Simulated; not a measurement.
# The cost of calculations on Zr2S2

Zr2S2 has 4 atoms, and is taken here with a charge of +1 and with spin multiplicity 4, which need not be its ground state. A run at the CCSD(T)/def2-TZVP level (154 basis functions) finished in 55 s, on 4 threads of an Arm Neoverse V2, building on an earlier run. Every run below took under a minute.

Neighbour distances: Zr–Zr 2.97 Å, Zr–S 2.40 Å. Single points, computed with an electronic-structure code. Settings: unrestricted; no search from other starts. Each run used 4 threads of an Arm Neoverse V2.

| Method | Basis | Energy (hartree) | Correlation energy (hartree) | Wall time | Notes |
| --- | --- | --- | --- | --- | --- |
| LDA | def2-TZVP (154 functions) | −887.42995 | – | 1.9 s | core potential; started from an earlier run |
| PBE-D4 | def2-TZVP (154 functions) | −890.07822 | – | 3.8 s | core potential; started from an earlier run |
| B97M-V | def2-TZVP (154 functions) | −890.19300 | – | 15 s | core potential; started from an earlier run |
| r²SCAN-D4 | def2-TZVP (154 functions) | −890.37835 | – | 12 s | core potential; started from an earlier run |
| HF | STO-3G (72 functions) | −7792.91204 | – | 1.2 s |  |
| HSE06-D4 | def2-TZVP (154 functions) | −890.06755 | – | 6.0 s | core potential; started from an earlier run |
| LC-ωPBE | def2-TZVP (154 functions) | −890.13523 | – | 13 s | core potential; started from an earlier run |
| PBE0-D4 | def2-TZVP (154 functions) | −890.08305 | – | 7.0 s | core potential; started from an earlier run |
| RPA@PBE | def2-TZVP (154 functions) | −889.32961 | −1.36070 | 6.0 s | 10 frozen orbitals; core potential; started from an earlier run |
| CCSD(T) | def2-TZVP (154 functions) | −888.98841 | −0.93302 | 55 s | 10 frozen orbitals; core potential; started from an earlier run |

No ratio to PBE-D4/def2-TZVP is drawn for the higher levels, because of different settings or a start from an earlier run.

The CCSD(T)/def2-TZVP run was launched with `dft run in.yaml --threads 4 --pin off --events-out ev --progress --plain --max-ram 3916MiB`.

Each time is the wall time of a single run on a host shared with other jobs, which makes it rough. The times of the program are those of a development build of December 2026. The results hold for the settings shown, and need not be converged.
